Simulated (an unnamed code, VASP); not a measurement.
Timings for LaGe2: PBE, HSE06 and more

The system is a crystal of composition LaGe2. A run at the HSE06 level (3 atoms, 3×3×3 k mesh) needed 7.3 min in VASP, with 1 MPI rank on an Intel Xeon Platinum 8488C (Sapphire Rapids).

Cell: 3 atoms, space group P6/mmm, edges of 4.022, 4.022 and 4.495 Å, angles of 90°, 90° and 60°, 20.99 Å³ per atom. Single points with forces and stress, computed with VASP 6.6.1. Settings: no spin polarisation.

Method  Basis                   k mesh   Gap (eV)  Pressure (GPa)  Wall time  Hardware                                                 Notes
PBE     PAW (Ge_d, La), 500 eV  10×10×8  none      14.7            2.2 min    1 MPI rank, Intel Xeon
HSE06   PAW (Ge_d, La), 410 eV  3×3×3    none      15.7            7.3 min    1 MPI rank, Intel Xeon Platinum 8488C (Sapphire Rapids)  also fields on a grid

No ratio is drawn from the two times, since the runs differ in hardware and settings. The time of HSE06 includes a first step with PBE, which took 8.2 s.

Starting cell: 3 atoms, space group P6/mmm, edges of 4.292, 4.292 and 4.387 Å, angles of 90°, 90° and 120°, 23.33 Å³ per atom. Relaxation of cell and atoms, computed with the unnamed code. Further output: DOS, Bader charges, populations and fields on a grid. Settings: plane waves to 500 eV with PAW; a 9×9×8 k mesh; no spin polarisation; started from an earlier run; r²SCAN. Result: relaxed volume 24.21 Å³/atom, no gap.

Each step of the HSE06 run was launched with:
    mpirun -np 1 vasp_std > vasp.out

Each time is the wall time of a single run on a shared host, where other jobs can slow it. The unnamed code was a development build of December 2026. The 3×3×3 mesh is coarse, and a denser one would cost more. The results hold for the settings shown, and need not be converged.
